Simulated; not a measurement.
# What PBE and PBE0 cost for C6H12Ga2N2S2

C6H12Ga2N2S2 has 24 atoms, and is taken here with a charge of +1 and with spin multiplicity 2. A run at the PBE0-D4/def2-SVP level (272 basis functions) finished in 34 s, on 4 threads of an Arm Neoverse V2. Every run below took under a minute.

Neighbour distances include: Ga–N 2.06 Å, Ga–C 1.96 Å, C–S 1.57 Å, C–N 1.22 Å. Single points, run with an electronic-structure code. Settings: def2-SVP (272 functions); unrestricted; no search from other starts. Each one ran with 4 threads of an Arm Neoverse V2.

| Method | Energy (hartree) | Wall time | Notes |
| --- | --- | --- | --- |
| PBE-D4 | −4988.95329 | 17 s | started from an earlier run |
| PBE0-D4 | −4989.10313 | 34 s |  |

No cost ratio is given, since the runs differ in settings.

The PBE0-D4 run was launched with `dft run in.yaml --threads 4 --pin off --events-out ev --progress --plain --max-ram 6963MiB`.

Times are wall-clock times, each measured once on a shared host, where other jobs can slow it. The times of the program are those of a development build of December 2026. Results belong to these settings; their convergence is not shown here.
